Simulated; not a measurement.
# What PBE and PBE0 cost for ThTc2Si2

The system is a crystal of composition ThTc2Si2. A run at the PBE0 level (5 atoms, 6×6×6 k mesh) finished in 1.8 min, on 8 threads of an Arm Neoverse V2. Every run below took under five minutes.

Starting cell: 5 atoms, space group I4/mmm, edges of 5.777 Å, angles of 136.7°, 136.7° and 62.9°, 17.90 Å³ per atom. Relaxations at fixed volume, run with an electronic-structure code. Settings: plane waves to 600 eV with PAW; an 8×8×8 k mesh; no spin polarisation. Each run used 8 threads of an Arm Neoverse N1.

| Method | Gap (eV) | Wall time |
| --- | --- | --- |
| PBEsol-D3(BJ) | none | 17 s |
| RPBE-D4 | none | 13 s |
| r²SCAN | none | 39 s |

No ratio to PBEsol-D3(BJ) is drawn for r²SCAN, because of possibly different numbers of steps.

Another cell: 5 atoms, space group I4/mmm, edges of 5.776 Å, angles of 136.7°, 136.7° and 62.9°, 17.90 Å³ per atom. Single points with forces, stress and populations, computed with an electronic-structure code. Settings: plane waves to 600 eV with PAW; a 6×6×6 k mesh; no spin polarisation. Each one ran with 8 threads of an Arm Neoverse V2.

| Method | Gap (eV) | Pressure (GPa) | Largest force (eV/Å) | Wall time | Notes |
| --- | --- | --- | --- | --- | --- |
| PBE | none | 0.1 | 0.069 | 2.2 s | also fields on a grid |
| PBE0 | none | −4.2 | 0.594 | 1.8 min | also DOS |

No ratio is drawn from the two times, since the runs differ in settings.

The PBE0 run was launched with `dft run input.yaml --threads 8 --pin off --max-ram 12288MiB --backend cpu --events-out ev --progress --plain --runs-dir out`.

Times are wall-clock times, each measured once on a shared host, where other jobs can slow it. The program was a development build of December 2026, and later builds may differ in speed. The results hold for the settings shown, and need not be converged.
